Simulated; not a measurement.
The cost of calculations on HS2OI

HS2OI (SMILES OSSI) has 5 atoms, and is taken here as neutral and with spin multiplicity 1. A run at the CCSD(T)/def2-TZVP level (161 basis functions) finished in 40 s, on 2 threads of an AMD EPYC 9R14 (Zen 4). Every run below took under a minute.

Neighbour distances: S–I 2.53 Å, S–S 2.00 Å, S–O 1.67 Å, O–H 0.97 Å. Single points, run with an electronic-structure code. Settings: core potential. Each one ran with 2 threads of an AMD EPYC 9R14 (Zen 4).

Method   Basis                       Energy (hartree)  Correlation energy (hartree)  HOMO–LUMO gap (eV)  Dipole (D)  Wall time  Notes
PBE0     def2-TZVPD (200 functions)  −1169.64074       –                             4.05                1.91        4.8 s      also forces
CCSD(T)  def2-TZVP (161 functions)   −1168.32093       −1.11720                      –                   –           40 s       15 frozen orbitals

No ratio is drawn from the two times, since the runs differ in settings.

Another geometry was used too. Neighbour distances: S–I 2.42 Å, S–S 1.98 Å, S–O 1.65 Å, O–H 0.96 Å. Single point, run with an electronic-structure code. Settings: def2-SVP (81 functions); no search from other starts; core potential. r²SCAN-D4 took 0.86 s on 2 threads of an AMD EPYC 9R14 (Zen 4). Result: energy −1169.61382 hartree.

The CCSD(T)/def2-TZVP run was launched with:
    dft run input.yaml --threads 2 --pin off --max-ram 4350MiB --events-out events.jsonl --progress --plain --runs-dir runs

Times are wall-clock times, each measured once on a shared host, where other jobs can slow it. The program was a development build of December 2026, and later builds may differ in speed. Unless noted, its times include a search for a lower state from other starts. The results hold for the settings shown, and need not be converged.
